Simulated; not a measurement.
# LiH3O2: results and run times by method

The system is a periodic cell of composition LiH3O2. A relaxation of cell and atoms at the r²SCAN level (12 atoms, 8×4×4 k mesh) needed 3.2 min, on 1 thread of an Arm Neoverse V1.

Starting cell: 12 atoms, edges of 3.128, 5.501 and 5.509 Å, angles of 96.2°, 103.6° and 103.2°, 7.36 Å³ per atom. Relaxations of cell and atoms, computed with an electronic-structure code. Settings: no spin polarisation.
- PBE (plane waves to 420 eV with PAW; 6×4×4 mesh): 45 s on 1 thread of an Arm Neoverse V1; relaxed volume 7.86 Å³/atom, gap 4.78 eV
- PBEsol (plane waves to 420 eV with PAW; 8×4×4 mesh; also fields on a grid): 26 s on 4 threads of an Arm Neoverse V1; relaxed volume 7.44 Å³/atom, gap 4.83 eV
- r²SCAN (plane waves to 500 eV with PAW; 8×4×4 mesh): 3.2 min on 1 thread of an Arm Neoverse V1; relaxed volume 7.48 Å³/atom, gap 5.47 eV

No ratio to PBE is drawn for r²SCAN, since the runs differ in settings.

The r²SCAN run was launched with `dft run input.yaml --threads 1 --pin off --max-ram 2560MiB --backend cpu --events-out ev --progress --plain --runs-dir out`.

Each time is the wall time of a single run on a host shared with other jobs, which makes it rough. The program was a development build of December 2026, and later builds may differ in speed. Gaps are read on the k mesh, which can miss the band edges. The results hold for the settings shown, and need not be converged.
